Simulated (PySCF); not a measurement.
# C8H11F3 at 2 levels of theory: results, times and hardware

C8H11F3 (SMILES FC(F)(F)C1CCC2(CC2)C1) has 22 atoms, and is taken here as neutral and with spin multiplicity 1. An NMR calculation at the CAM-B3LYP/def2-SVP level (209 basis functions) needed 40 s in PySCF, on 1 thread of an AMD EPYC 9R45 (Zen 5). Every run below took under a minute.

Neighbour distances: C–F 1.34 Å, C–C 1.50 to 1.53 Å, C–H 1.08 to 1.09 Å. NMR calculations, computed with PySCF 2.14.0 (with in-house routines). Settings: density fitting. Each one ran with 1 thread of an AMD EPYC 9R45 (Zen 5).

| Method | Basis | Mean C shielding (ppm) | Mean H shielding (ppm) | HOMO–LUMO gap (eV) | Wall time | Notes |
| --- | --- | --- | --- | --- | --- | --- |
| KT3 | pcSseg-1 (242 functions) | 140.4 | 30.22 | 7.10 | 31 s | continuum solvent, tetrahydrofuran; also field gradients |
| CAM-B3LYP | def2-SVP (209 functions) | 153.2 | 30.54 | 11.76 | 40 s |  |

No cost ratio is given, since the runs differ in settings.

Times are wall-clock times, each measured once on a shared host, where other jobs can slow it. The results hold for the settings shown, and need not be converged.
